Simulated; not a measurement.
What PBE and MP2 cost for C2H6CuN4S2

C2H6CuN4S2 has 15 atoms, and is taken here as neutral and with spin multiplicity 2. A run at the MP2/def2-SVP level (181 basis functions) took 11 s, on 4 threads of an Arm Neoverse V2, building on an earlier run. Every run below took under a minute.

Neighbour distances: Cu–N 1.92 to 2.11 Å, C–S 1.60 Å, C–N 1.20 Å, N–H 1.02 Å. Single points, run with an electronic-structure code. Settings: unrestricted; no search from other starts. Each run used 4 threads of an Arm Neoverse V2.

Method      Basis                       Energy (hartree)  Correlation energy (hartree)  Dipole (D)  Wall time  Notes
LDA         def2-TZVP (341 functions)   −2727.98859       –                             –           6.5 s      started from an earlier run
PBE-D4      def2-TZVP (341 functions)   −2735.05363       –                             11.13       13 s       started from an earlier run; also forces
r²SCAN-D4   def2-TZVP (341 functions)   −2735.75040       –                             –           33 s       started from an earlier run
HF          6-31G (119 functions)       −2730.64774       –                             –           4.4 s
B3LYP-D4    6-31G (119 functions)       −2735.46592       –                             –           6.5 s
PBE0-D4     def2-TZVP (341 functions)   −2735.09504       –                             –           41 s       started from an earlier run
r²SCANh-D4  def2-TZVP (341 functions)   −2735.69729       –                             –           59 s       started from an earlier run
B2GP-PLYP   def2-mTZVP (209 functions)  −2734.76412       –                             –           35 s       21 frozen orbitals
MP2         def2-SVP (181 functions)    −2731.84190       −1.43139                      –           11 s       25 frozen orbitals; started from an earlier run

With matching settings and hardware, B3LYP-D4/6-31G took about 1.5 times as long as HF/6-31G. No ratio to HF/6-31G is drawn for the other higher levels, since the runs differ in settings.

The MP2/def2-SVP run was launched with:
    dft run in.yaml --threads 4 --pin off --events-out ev --progress --plain --max-ram 6963MiB

Each time is the wall time of a single run on a host shared with other jobs, which makes it rough. The program was a development build of December 2026, and later builds may differ in speed. Results belong to these settings; their convergence is not shown here.
